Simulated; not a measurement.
# How long does r²SCAN take for Cs2MnS2?

The system is a crystal of composition Cs2MnS2. A run at the r²SCAN level (10 atoms, 5×5×5 k mesh) needed 24 s, on 4 threads of an Intel Xeon 6975P-C (Granite Rapids). Every run below took under a minute.

Cell: 10 atoms, space group Ibam, edges of 8.495 Å, angles of 126.9°, 71.6° and 135.6°, 33.54 Å³ per atom. Single points with forces and stress, computed with an electronic-structure code. Settings: no spin polarisation.

| Method | Basis | k mesh | Gap (eV) | Pressure (GPa) | Largest force (eV/Å) | Wall time | Hardware | Notes |
| --- | --- | --- | --- | --- | --- | --- | --- | --- |
| PBE | PAW, 420 eV | 6×6×6 | none | −4.6 | 1.912 | 41 s | 2 threads, Arm Neoverse V1 |  |
| r²SCAN | PAW (an earlier set), 500 eV | 5×5×5 | none | −4.5 | 1.905 | 24 s | 4 threads, Intel Xeon 6975P-C (Granite Rapids) | also fields on a grid |

No ratio is drawn from the two times, since the runs differ in hardware and settings. The forces show that the atoms are well away from equilibrium.

The r²SCAN run was launched with `dft run input.yaml --threads 4 --pin off --max-ram 10240MiB --backend cpu --events-out ev --progress --plain --runs-dir out`.

Each time is the wall time of a single run on a host shared with other jobs, which makes it rough. The program was a development build of December 2026, and later builds may differ in speed. The results hold for the settings shown, and need not be converged.
